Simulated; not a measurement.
Timings for LiSrN: PBE and r²SCAN

The system is a crystal of composition LiSrN. A relaxation of cell and atoms at the r²SCAN level (6 atoms, 10×10×6 k mesh) took 1.9 min, on 1 thread of an Arm Neoverse V1. Every run below took under five minutes.

Starting cell: 6 atoms, space group P4_2/mmc, edges of 3.921, 3.921 and 7.060 Å, angles of 90°, 18.09 Å³ per atom. Relaxations of cell and atoms, run with an electronic-structure code. Settings: a 10×10×6 k mesh; no spin polarisation.

Method  Basis        Relaxed volume (Å³/atom)  Gap (eV)  Wall time  Hardware
PBE     PAW, 420 eV  18.21                     0.26      33 s       1 thread, Intel Xeon Platinum 8488C (Sapphire Rapids)
r²SCAN  PAW, 500 eV  18.00                     0.63      1.9 min    1 thread, Arm Neoverse V1

No ratio is drawn from the two times, since the runs differ in hardware and settings.

The r²SCAN run was launched with:
    dft run input.yaml --threads 1 --pin off --max-ram 2560MiB --backend cpu --events-out ev --progress --plain --runs-dir out

Each time is the wall time of a single run on a shared host, where other jobs can slow it. The times of the program are those of a development build of December 2026. Gaps are read on the k mesh, which can miss the band edges. The results hold for the settings shown, and need not be converged.
